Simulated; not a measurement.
SnGeH3F3 at 3 levels of theory: results, times and hardware

SnGeH3F3 (SMILES [F][SnH2][GeH]([F])[F]) has 8 atoms, and is taken here as neutral and with spin multiplicity 1. A run at the CCSD(T)/def2-SVP level (115 basis functions) took 27 s, on 2 threads of an Intel Xeon Platinum 8259CL (Cascade Lake). Every run below took under a minute.

Neighbour distances include: Sn–Ge 2.64 Å, Sn–F 1.96 Å, Ge–F 1.76 Å, Sn–H 1.73 Å. Single points, computed with an electronic-structure code. Settings: core potential. Each run used 2 threads of an Intel Xeon Platinum 8259CL (Cascade Lake).

Method   Basis                       Energy (hartree)  Correlation energy (hartree)  Wall time  Notes
MP2      def2-TZVPP (233 functions)  −2590.34581       −1.32640                      9.3 s      16 frozen orbitals
CCSD(T)  def2-SVP (115 functions)    −2589.28570       −0.93385                      27 s       16 frozen orbitals

No ratio is drawn from the two times, since the runs differ in settings.

Another geometry was used too. Neighbour distances include: Sn–Ge 2.66 Å, Sn–F 1.95 Å, Ge–F 1.75 Å, Sn–H 1.72 Å. Single point, computed with an electronic-structure code. Settings: def2-SVP (115 functions); no search from other starts; core potential. r²SCAN-D4 took 2.1 s on 2 threads of an Intel Xeon Platinum 8259CL (Cascade Lake). Result: energy −2592.16365 hartree, HOMO–LUMO gap 5.53 eV.

The CCSD(T)/def2-SVP run was launched with:
    dft run input.yaml --threads 2 --pin off --max-ram 4350MiB --events-out events.jsonl --progress --plain --runs-dir runs

Times are wall-clock times, each measured once on a host shared with other jobs, which makes it rough. The program was a development build of December 2026, and later builds may differ in speed. Unless noted, its times include a search for a lower state from other starts. The results hold for the settings shown, and need not be converged.
